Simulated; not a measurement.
# The cost of calculations on BHSeF

BHSeF has 4 atoms, and is taken here with a charge of −1 and with spin multiplicity 1. A geometry optimisation at the B3LYP-D4/def2-SVPD level (92 basis functions) finished in 11 s, on 2 threads of an Intel Xeon Platinum 8375C (Ice Lake).

Neighbour distances at the start: B–Se 1.85 Å, B–F 1.34 Å, B–H 1.19 Å. Geometry optimisation, run with an electronic-structure code. Settings: def2-SVPD (92 functions). B3LYP-D4 took 11 s on 2 threads of an Intel Xeon Platinum 8375C (Ice Lake). Result: energy −2526.65292 hartree.

Neighbour distances at the start: B–Se 1.89 Å, B–F 1.40 Å, B–H 1.23 Å. Geometry optimisation, run with an electronic-structure code. Settings: def2-SVPD (92 functions). ωB97X-V took 47 s on 1 thread of an AMD EPYC 7R43 (Zen 3). Result: energy −2526.34370 hartree.

The B3LYP-D4 run was launched with `dft run input.yaml --threads 2 --pin off --max-ram 3072MiB --backend cpu --events-out ev --progress --plain --runs-dir out`.

Times are wall-clock times, each measured once on a shared host, where other jobs can slow it. The times of the program are those of a development build of December 2026. Unless noted, its times include a search for a lower state from other starts. Results belong to these settings; their convergence is not shown here.
